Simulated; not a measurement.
# What PBE and PBE0 cost for C17H29O4P

C17H29O4P has 51 atoms, and is taken here with a charge of +1 and with spin multiplicity 2. A run at the PBE0-D4/def2-TZVP level (862 basis functions) took 17 s, on one NVIDIA H100 GPU and 2 threads of an AMD EPYC 7R13 (Zen 3). Every run below took under five minutes.

Neighbour distances include: P–O 1.49 to 1.63 Å, C–P 1.80 Å, C–O 1.36 to 1.42 Å, C–C 1.39 to 1.54 Å. Single points, run with an electronic-structure code. Settings: def2-TZVP (862 functions); unrestricted; no search from other starts; density fitting. Hardware for each run: one NVIDIA H100 GPU and 2 threads of an AMD EPYC 7R13 (Zen 3).

| Method | Energy (hartree) | Wall time | Notes |
| --- | --- | --- | --- |
| PBE-D4 | −1306.40794 | 13 s | started from an earlier run |
| PBE0-D4 | −1306.51321 | 17 s |  |
| ωB97X-V | −1307.40058 | 22 s | started from an earlier run |

No ratio to PBE-D4 is drawn for PBE0-D4 or ωB97X-V, because of different settings or a start from an earlier run.

The starting geometry is the same as above. Geometry optimisation, run with an electronic-structure code. Settings: def2-SVP (457 functions); unrestricted; no search from other starts; density fitting. r²SCAN-D4 took 2.7 min on one NVIDIA H100 GPU and 2 threads of an AMD EPYC 7R13 (Zen 3). Result: energy −1305.95285 hartree.

The PBE0-D4/def2-TZVP run was launched with `dft run in.yaml --threads 2 --pin off --events-out ev --progress --plain --max-ram 20480MiB --backend cuda --devices 0, --max-vram 18GiB`.

Times are wall-clock times, each measured once on a shared host, where other jobs can slow it. Other jobs may have used the GPU too. The times of the program are those of a development build of December 2026. Results belong to these settings; their convergence is not shown here.
